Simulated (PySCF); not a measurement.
# How long does B3LYP take for C3H6OSi?

C3H6OSi (SMILES C=C[SiH2]C=O) has 11 atoms, and is taken here as neutral and with spin multiplicity 1. An NMR calculation at the B3LYP/pcSseg-2 level (271 basis functions) needed 30 s in PySCF, on 1 thread of an Arm Neoverse V1. Every run below took under a minute.

Neighbour distances include: Si–C 1.87 to 1.94 Å, C–O 1.21 Å, C–C 1.34 Å, Si–H 1.49 to 1.50 Å. NMR calculations, computed with PySCF 2.14.0 (with in-house routines). Settings: pcSseg-2 (271 functions); density fitting. Hardware for each run: 1 thread of an Arm Neoverse V1.

| Method | Mean C shielding (ppm) | Mean H shielding (ppm) | HOMO–LUMO gap (eV) | Wall time |
| --- | --- | --- | --- | --- |
| BP86 | 0.6 | 24.42 | 2.74 | 44 s |
| PBE | −0.1 | 24.34 | 2.71 | 43 s |
| B3LYP | −1.0 | 24.72 | 4.79 | 30 s |

With matching settings and hardware, B3LYP took about 0.71 times as long as PBE. A ratio under one can come from fewer iterations or a quieter host.

Each time is the wall time of a single run on a shared host, where other jobs can slow it. Results belong to these settings; their convergence is not shown here.
